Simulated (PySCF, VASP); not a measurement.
KBr at 5 levels of theory: results, times and hardware

The system is KBr in a periodic box.

Cell: 2 atoms, edges of 12.000, 10.000 and 11.000 Å, angles of 90°. Single points with forces and stress, computed with VASP 6.6.1. Settings: plane waves to 520 eV with PAW (Br, K_sv); a 1×1×1 k mesh; no spin polarisation. Each one ran with 1 MPI rank on an Intel Xeon Platinum 8259CL (Cascade Lake).

Method  Gap (eV)  Largest force (eV/Å)  Wall time  Notes
PBE     2.95      0.032                 1.9 min
r²SCAN  3.90      0.015                 8.8 min    also fields on a grid
PBE0    4.57      0.035                 2.5 min    PRECFOCK = Fast; also fields on a grid

On like hardware and at like settings, PBE0 took about 0.28 times as long as r²SCAN. A ratio under one can come from fewer iterations or a quieter host. From PBE to PBE0 the gap goes from 2.95 to 4.57 eV. The time of PBE0 includes a first step with PBE, which took 89 s.

Cell: 2 atoms, edges of 12.000, 10.000 and 11.000 Å, angles of 90°. Its atoms' positions may differ from those above. Single points, computed with PySCF 2.14.0. Settings: Gaussian basis def2-svp (all-electron); a 1×1×1 k mesh; no spin polarisation; integrals read from an earlier run. Each one ran with 2 threads of an Intel Xeon at 2.7 GHz.

Method     Gap (eV)  Correlation energy (eV/atom)  Notes
RPA@PBE    –         −5.272                        14 frozen bands
G₀W₀@PBE0  6.35      –                             14 frozen bands

The 6.35 eV of G₀W₀@PBE0 is a quasiparticle gap; its starting point has 4.25 eV.

The G₀W₀@PBE0 run was launched with:
    OMP_NUM_THREADS=2 python -u run.py > log

Each time is the wall time of a single run on a host shared with other jobs, which makes it rough. Gaps lie between the cell's highest filled and lowest empty level on the k mesh. The results hold for the settings shown, and need not be converged.
